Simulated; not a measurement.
# Ni16Si at 3 levels of theory: results, times and hardware

The system is a supercell of composition Ni16Si. A run at the r²SCAN level (17 atoms, 4×4×4 k mesh) finished in 1.9 min, on one NVIDIA H100 GPU and 2 threads of an AMD EPYC 7R13 (Zen 3). Every run below took under five minutes.

Cell: 17 atoms, edges of 6.097 Å, angles of 109.5°, 10.26 Å³ per atom. Single points with forces, computed with an electronic-structure code. Settings: a 4×4×4 k mesh; spin-polarised. Each one ran with one NVIDIA H100 GPU and 2 threads of an AMD EPYC 7R13 (Zen 3).

| Method | Basis | Gap (eV) | Largest force (eV/Å) | Net moment (μB) | Wall time |
| --- | --- | --- | --- | --- | --- |
| LDA | PAW (an earlier set), 420 eV | none | 0.181 | 5.39 | 39 s |
| PBEsol | PAW (an earlier set), 420 eV | none | 0.130 | 5.70 | 27 s |
| r²SCAN | PAW (an earlier set), 500 eV | none | 0.124 | 8.73 | 1.9 min |

No ratio to LDA is drawn for r²SCAN, since the runs differ in settings.

Each time is the wall time of a single run on a shared host, where other jobs can slow it. Other jobs may have used the GPU too. The program was a development build of December 2026, and later builds may differ in speed. With spin, its times can include a search for a lower state. Some runs may not have reached the lowest state. Results belong to these settings; their convergence is not shown here.
